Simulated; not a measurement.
# What BLYP and CCSD(T) cost for ZnGeSiH4O

ZnGeSiH4O has 8 atoms, and is taken here as neutral and with spin multiplicity 1. A run at the CCSD(T)/def2-TZVPP level (241 basis functions) needed 4.0 min, on 4 threads of an Arm Neoverse V1. Every run below took under five minutes.

Neighbour distances include: Ge–Si 2.32 Å, Zn–Si 2.73 Å, Si–O 1.65 Å, Ge–H 1.57 Å. Single points, run with an electronic-structure code. Hardware for each run: 4 threads of an Arm Neoverse V1.

| Method | Basis | Energy (hartree) | Correlation energy (hartree) | HOMO–LUMO gap (eV) | Dipole (D) | Wall time | Notes |
| --- | --- | --- | --- | --- | --- | --- | --- |
| BLYP-D4 | def2-TZVPP (241 functions) | −4223.72416 | – | 1.75 | – | 3.1 s |  |
| revPBE-D4 | def2-TZVPP (241 functions) | −4223.23212 | – | 1.73 | – | 2.8 s |  |
| B97M-V | def2-TZVPP (241 functions) | −4222.72697 | – | 1.84 | – | 13 s |  |
| r²SCAN-D4 | def2-TZVPP (241 functions) | −4223.47967 | – | 1.89 | 2.44 | 7.0 s | also forces |
| HSE06-D4 | def2-TZVPP (241 functions) | −4222.84651 | – | 2.25 | – | 6.5 s |  |
| PBE0-D4 | def2-TZVPP (241 functions) | −4222.85711 | – | 2.95 | – | 6.0 s |  |
| ωB97X-V | def2-TZVPP (241 functions) | −4223.11411 | – | 6.33 | – | 13 s |  |
| B2PLYP | def2-TZVPP (241 functions) | −4222.74429 | – | – | – | 10 s | 24 frozen orbitals |
| MP2 | def2-QZVPP (436 functions) | −4220.86393 | −1.45159 | – | – | 48 s | 24 frozen orbitals |
| RPA@PBE | def2-TZVPP (241 functions) | −4220.86064 | −1.63444 | – | – | 8.5 s | 24 frozen orbitals |
| CCSD(T) | def2-TZVPP (241 functions) | −4220.46003 | −1.14263 | – | – | 4.0 min | 24 frozen orbitals |

On like hardware and at like settings, B2PLYP/def2-TZVPP took about 3.2 times as long as BLYP-D4/def2-TZVPP, RPA@PBE/def2-TZVPP about 2.7 times and CCSD(T)/def2-TZVPP about 77 times. No ratio to BLYP-D4/def2-TZVPP is drawn for r²SCAN-D4/def2-TZVPP or MP2/def2-QZVPP, since the runs differ in settings.

The CCSD(T)/def2-TZVPP run was launched with `dft run in.yaml --threads 4 --pin off --events-out ev --progress --plain --max-ram 10444MiB`.

Each time is the wall time of a single run on a host shared with other jobs, which makes it rough. The program was a development build of December 2026, and later builds may differ in speed. Unless noted, its times include a search for a lower state from other starts. Results belong to these settings; their convergence is not shown here.
